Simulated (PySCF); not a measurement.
# C6H6FN at 4 levels of theory: results, times and hardware

C6H6FN (SMILES Nc1ccc(F)cc1) has 14 atoms, and is taken here as neutral and with spin multiplicity 1. An NMR calculation at the PBE0/pcSseg-2 level (372 basis functions) needed 54 s in PySCF, on 1 thread of an Intel Xeon 6975P-C (Granite Rapids). Every run below took under five minutes.

Neighbour distances include: C–F 1.34 Å, C–N 1.39 Å, C–C 1.38 to 1.40 Å, N–H 1.01 Å. NMR calculations, run with PySCF 2.14.0 (with in-house routines). Settings: pcSseg-2 (372 functions); density fitting. Each one ran with 1 thread of an Intel Xeon 6975P-C (Granite Rapids).

| Method | Mean C shielding (ppm) | Mean H shielding (ppm) | HOMO–LUMO gap (eV) | Wall time | Notes |
| --- | --- | --- | --- | --- | --- |
| KT3 | 58.3 | 26.13 | 3.74 | 64 s |  |
| B97-2 | 52.2 | 25.98 | 5.29 | 45 s |  |
| PBE0 | 50.2 | 25.82 | 5.55 | 54 s | also field gradients and fields on a grid |
| ωB97X-D | 48.5 | 25.92 | 9.01 | 60 s |  |

On like hardware and at like settings, ωB97X-D took about as long as KT3. No ratio to KT3 is drawn for PBE0, since the runs differ in settings.

Each time is the wall time of a single run on a shared host, where other jobs can slow it. Results belong to these settings; their convergence is not shown here.
